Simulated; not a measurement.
What PBE and CCSD(T) cost for C3H12B3P3

C3H12B3P3 has 21 atoms, and is taken here as neutral and with spin multiplicity 1. A run at the CCSD(T)/def2-TZVPP level (480 basis functions) finished in 73 s, on one NVIDIA H100 GPU and 2 threads of an AMD EPYC 7R13 (Zen 3), building on an earlier run.

Neighbour distances: B–P 1.95 Å, B–C 1.57 Å, P–H 1.44 Å, C–H 1.11 to 1.12 Å. Single points, computed with an electronic-structure code. Settings: no search from other starts; started from an earlier run. Each run used one NVIDIA H100 GPU and 2 threads of an AMD EPYC 7R13 (Zen 3).

Method     Basis                       Energy (hartree)  Correlation energy (hartree)  HOMO–LUMO gap (eV)  Dipole (D)  Wall time  Notes
PBE-D4     def2-TZVP (369 functions)   −1219.52338       –                             1.55                1.34        3.5 s      also forces
revPBE-D4  def2-TZVP (369 functions)   −1220.09238       –                             1.58                –           2.7 s
r²SCAN-D4  def2-TZVP (369 functions)   −1220.07370       –                             1.90                1.38        3.4 s      also forces
HF         def2-TZVP (369 functions)   −1216.94730       –                             9.10                –           3.1 s
PBE0-D4    def2-TZVP (369 functions)   −1219.65094       –                             3.32                –           2.8 s
B2PLYP     def2-TZVP (369 functions)   −1219.67498       –                             –                   –           4.8 s      21 frozen orbitals
MP2        def2-TZVP (369 functions)   −1218.20891       −1.26161                      –                   –           3.5 s      21 frozen orbitals
RPA@PBE    def2-TZVP (369 functions)   −1219.02340       −2.18067                      –                   –           4.9 s      21 frozen orbitals
CCSD(T)    def2-TZVPP (480 functions)  −1218.41775       −1.46678                      –                   –           73 s       21 frozen orbitals

No ratio to PBE-D4/def2-TZVP is drawn for the higher levels, because of different settings or a start from an earlier run.

The CCSD(T)/def2-TZVPP run was launched with:
    dft run in.yaml --threads 2 --pin off --events-out ev --progress --plain --max-ram 22528MiB --backend cuda --devices 0, --max-vram 18GiB

Each time is the wall time of a single run on a shared host, where other jobs can slow it. Other jobs may have used the GPU too. The times of the program are those of a development build of December 2026. Results belong to these settings; their convergence is not shown here.
